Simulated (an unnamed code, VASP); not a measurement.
Timings for Hg: PBE, HSE06 and more

The system is a crystal of composition Hg. A run at the HSE06 level (2 atoms, 6×6×4 k mesh) finished in 20 s in the unnamed code, on 2 threads of an Arm Neoverse V1.

Cell: 2 atoms, space group P6_3/mmc, edges of 3.235, 3.235 and 5.538 Å, angles of 90°, 90° and 120°, 25.10 Å³ per atom. Single points with forces and stress, computed with the unnamed code. Settings: no spin polarisation.

Method  Basis        k mesh   Gap (eV)  Pressure (GPa)  Wall time  Hardware                    Notes
PBE     PAW, 420 eV  6×6×4    none      2.0             0.83 s     4 threads, Arm Neoverse N1
r²SCAN  PAW, 500 eV  12×12×6  none      2.1             6.4 s      2 threads, Arm Neoverse V1  also bands on a path
HSE06   PAW, 420 eV  6×6×4    none      0.4             20 s       2 threads, Arm Neoverse V1

No ratio to PBE is drawn for r²SCAN or HSE06, since the runs differ in hardware or settings.

Starting cell: 2 atoms, space group P6_3/mmc, edges of 3.249, 3.249 and 5.562 Å, angles of 90°, 90° and 120°, 25.42 Å³ per atom. Relaxation of cell and atoms, computed with VASP 6.6.1. Settings: plane waves to 600 eV with PAW (Hg); a 12×12×4 k mesh; no spin polarisation; r²SCAN+rVV10. Result: relaxed volume 26.45 Å³/atom, no gap.

The HSE06 run was launched with:
    dft run input.yaml --threads 2 --pin off --max-ram 2211MiB --backend cpu --events-out ev --progress --plain --runs-dir out

Each time is the wall time of a single run on a shared host, where other jobs can slow it. The times of the unnamed code are those of a development build of December 2026. The results hold for the settings shown, and need not be converged.
